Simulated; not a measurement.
How long does CCSD(T) take for C5H5BFN?

C5H5BFN (SMILES Bc1cnccc1F) has 13 atoms, and is taken here as neutral and with spin multiplicity 1. A run at the CCSD(T)/def2-SVP level (137 basis functions) took 16 s, on 2 threads of an Intel Xeon 6975P-C (Granite Rapids). Every run below took under a minute.

Neighbour distances include: C–F 1.33 Å, C–N 1.33 to 1.34 Å, C–C 1.39 to 1.42 Å, B–C 1.54 Å. Single points, run with an electronic-structure code. Each one ran with 2 threads of an Intel Xeon 6975P-C (Granite Rapids).

Method   Basis                       Energy (hartree)  Correlation energy (hartree)  Wall time  Notes
MP2      def2-TZVPP (318 functions)  −372.25567        −1.30975                      10 s       8 frozen orbitals
CCSD(T)  def2-SVP (137 functions)    −371.66436        −1.14337                      16 s       8 frozen orbitals

No ratio is drawn from the two times, since the runs differ in settings.

Another geometry was used too. Neighbour distances include: C–F 1.34 Å, C–N 1.32 Å, C–C 1.38 to 1.40 Å, B–C 1.55 Å. Single point, run with an electronic-structure code. Settings: def2-SVP (137 functions); no search from other starts. r²SCAN-D4 took 1.8 s on 2 threads of an Intel Xeon 6975P-C (Granite Rapids). Result: energy −372.47613 hartree, HOMO–LUMO gap 3.31 eV.

The CCSD(T)/def2-SVP run was launched with:
    dft run input.yaml --threads 2 --pin off --max-ram 5220MiB --events-out events.jsonl --progress --plain --runs-dir runs

Each time is the wall time of a single run on a shared host, where other jobs can slow it. The times of the program are those of a development build of December 2026. Unless noted, its times include a search for a lower state from other starts. Results belong to these settings; their convergence is not shown here.
